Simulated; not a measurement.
# Timings for GeOF: PBE, CCSDT(Q) and more

GeOF has 3 atoms, and is taken here as neutral and with spin multiplicity 6, which need not be its ground state. A run at the CCSDT(Q)/cc-pVDZ level (55 basis functions) needed 1.7 min, on 1 thread of an Arm Neoverse V2. Every run below took under five minutes.

Neighbour distances: Ge–F 1.74 Å, Ge–O 1.87 Å. Single points, computed with an electronic-structure code.

| Method | Basis | Energy (hartree) | Correlation energy (hartree) | Dipole (D) | Wall time | Hardware | Notes |
| --- | --- | --- | --- | --- | --- | --- | --- |
| PBE | cc-pVDZ (55 functions) | −2251.15502 | – | – | 11 s | 1 thread, Arm Neoverse V2 | unrestricted |
| B97M-V | cc-pVDZ (55 functions) | −2251.18382 | – | – | 39 s | 1 thread, Arm Neoverse V2 | unrestricted |
| r²SCAN | cc-pVDZ (55 functions) | −2251.55823 | – | 2.97 | 31 s | 1 thread, Arm Neoverse V2 | unrestricted; also forces |
| HF | cc-pVDZ (55 functions) | −2249.34466 | – | – | 2.7 s | 1 thread, Arm Neoverse V2 | unrestricted |
| B3LYP | cc-pVDZ (55 functions) | −2251.67183 | – | – | 3.0 s | 1 thread, Arm Neoverse V2 | unrestricted |
| BHLYP | cc-pVDZ (55 functions) | −2251.55335 | – | – | 3.2 s | 1 thread, Arm Neoverse V2 | unrestricted |
| PBE0 | cc-pVDZ (55 functions) | −2251.20501 | – | 3.71 | 3.6 s | 1 thread, Arm Neoverse V2 | unrestricted; also forces |
| B2PLYP | cc-pVDZ (55 functions) | −2251.08567 | – | – | 6.0 s | 1 thread, Arm Neoverse V2 | 16 frozen orbitals; unrestricted |
| MP2 | cc-pVDZ (55 functions) | −2249.67974 | −0.33508 | – | 6.5 s | 1 thread, Arm Neoverse V2 | 16 frozen orbitals; unrestricted |
| RPA@PBE | cc-pVDZ (55 functions) | −2249.87369 | −0.64451 | – | 13 s | 1 thread, Arm Neoverse V2 | 16 frozen orbitals; unrestricted |
| CCSD(T) | cc-pVDZ (55 functions) | −2249.70944 | −0.36478 | – | 33 s | 1 thread, Arm Neoverse V2 | 16 frozen orbitals; unrestricted; also forces |
| CCSD(T) | def2-TZVPP (110 functions) | −2249.94062 | −0.49606 | – | 15 s | 1 × NVIDIA H100 + 2 threads, AMD EPYC 7R13 (Zen 3) | 16 frozen orbitals; restricted open-shell |
| CCSDT(Q) | cc-pVDZ (55 functions) | −2249.71125 | −0.36657 | – | 1.7 min | 1 thread, Arm Neoverse V2 | 16 frozen orbitals; unrestricted |

No ratio to PBE/cc-pVDZ is drawn for the higher levels, because of different hardware or settings or searches for a lower state. CCSDT(Q)/cc-pVDZ lies 1.81 millihartree below CCSD(T)/cc-pVDZ. A busy host probably lengthened the run of CCSD(T)/def2-TZVPP.

The CCSDT(Q)/cc-pVDZ run was launched with `dft run in.yaml --threads 1 --pin off --events-out ev --progress --plain --max-ram 2393MiB`.

Each time is the wall time of a single run on a host shared with other jobs, which makes it rough. Other jobs may have used the GPU too. The times of the program are those of a development build of December 2026. Unless noted, its times include a search for a lower state from other starts. The results hold for the settings shown, and need not be converged.
